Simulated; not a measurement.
# The cost of calculations on BaBiO3

The system is a periodic cell of composition BaBiO3. A run at the r²SCAN level (5 atoms, 8×8×8 k mesh) needed 2.0 min, on 1 thread of an Intel Xeon 6975P-C (Granite Rapids). Every run below took under five minutes.

Cell: 5 atoms, edges of 4.413, 4.414 and 4.414 Å, angles of 90°, 17.19 Å³ per atom. Single points with forces, stress, bands on a path, DOS, Bader charges, populations and fields on a grid, run with an electronic-structure code. Settings: an 8×8×8 k mesh; no spin polarisation. Each run used 1 thread of an Intel Xeon 6975P-C (Granite Rapids).
- PBE (plane waves to 420 eV with PAW): 73 s; no gap, pressure 0.0 GPa, largest force 0.005 eV/Å
- r²SCAN (plane waves to 500 eV with PAW): 2.0 min; no gap, pressure −3.4 GPa, largest force 0.009 eV/Å

No cost ratio is given, since the runs differ in settings.

The r²SCAN run was launched with `dft run input.yaml --threads 1 --pin off --max-ram 2560MiB --backend cpu --events-out ev --progress --plain --runs-dir out`.

Each time is the wall time of a single run on a shared host, where other jobs can slow it. The times of the program are those of a development build of December 2026. The results hold for the settings shown, and need not be converged.
